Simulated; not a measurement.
Al2H2OF: results and run times by method

Al2H2OF has 6 atoms, and is taken here with a charge of −1 and with spin multiplicity 1. A run at the CCSD(T)/def2-TZVPPD level (210 basis functions) took 76 s, on 2 threads of an Arm Neoverse V2. Every run below took under five minutes.

Neighbour distances include: Al–Al 2.71 Å, Al–F 1.71 Å, Al–O 1.76 Å, Al–H 1.66 Å. Single points, run with an electronic-structure code. Settings: def2-TZVPPD (210 functions). Each run used 2 threads of an Arm Neoverse V2.

Method     Energy (hartree)  Correlation energy (hartree)  HOMO–LUMO gap (eV)  Wall time  Notes
PBE-D4     −660.92551        –                             –                   2.8 s
r²SCAN-D4  −661.23040        –                             –                   5.5 s
B3LYP-D4   −661.42248        –                             –                   4.0 s
PBE0-D4    −660.96058        –                             2.53                3.6 s
ωB97M-V    −661.28150        –                             –                   15 s
CCSD(T)    −660.21933        −0.71051                      –                   76 s       12 frozen orbitals

At the same numerical settings on the same kind of machine, r²SCAN-D4 took about 2.0 times as long as PBE-D4, ωB97M-V about 5.3 times and CCSD(T) about 27 times.

The CCSD(T) run was launched with:
    dft run in.yaml --threads 2 --pin off --events-out ev --progress --plain --max-ram 4352MiB

Each time is the wall time of a single run on a host shared with other jobs, which makes it rough. The times of the program are those of a development build of December 2026. Unless noted, its times include a search for a lower state from other starts. The results hold for the settings shown, and need not be converged.
